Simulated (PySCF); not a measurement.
# How long does PBE0 take for C4H14BN?

C4H14BN (SMILES CC[BH-](C)[NH2+]C) has 20 atoms, and is taken here as neutral and with spin multiplicity 1. A TDDFT calculation at the PBE0/def2-SVPD level (232 basis functions) needed 36 s in PySCF, on 1 thread of an Arm Neoverse V1. Every run below took under a minute.

Neighbour distances include: C–N 1.46 Å, C–C 1.53 Å, B–N 1.66 Å, B–C 1.62 to 1.63 Å. TDDFT calculations with polarisability, run with PySCF 2.14.0 (with in-house routines). Settings: def2-SVPD (232 functions); density fitting. Each one ran with 1 thread of an Arm Neoverse V1.

| Method | Lowest singlet excitation (eV) | HOMO–LUMO gap (eV) | Wall time | Notes |
| --- | --- | --- | --- | --- |
| KT2 | 5.24 | 5.22 | 55 s | 6 singlets and 5 triplets; also fields on a grid |
| PBE0 | 6.15 | 7.19 | 36 s | 6 singlets and 2 triplets |

No ratio is drawn from the two times, since the runs differ in settings.

Each time is the wall time of a single run on a shared host, where other jobs can slow it. Results belong to these settings; their convergence is not shown here.
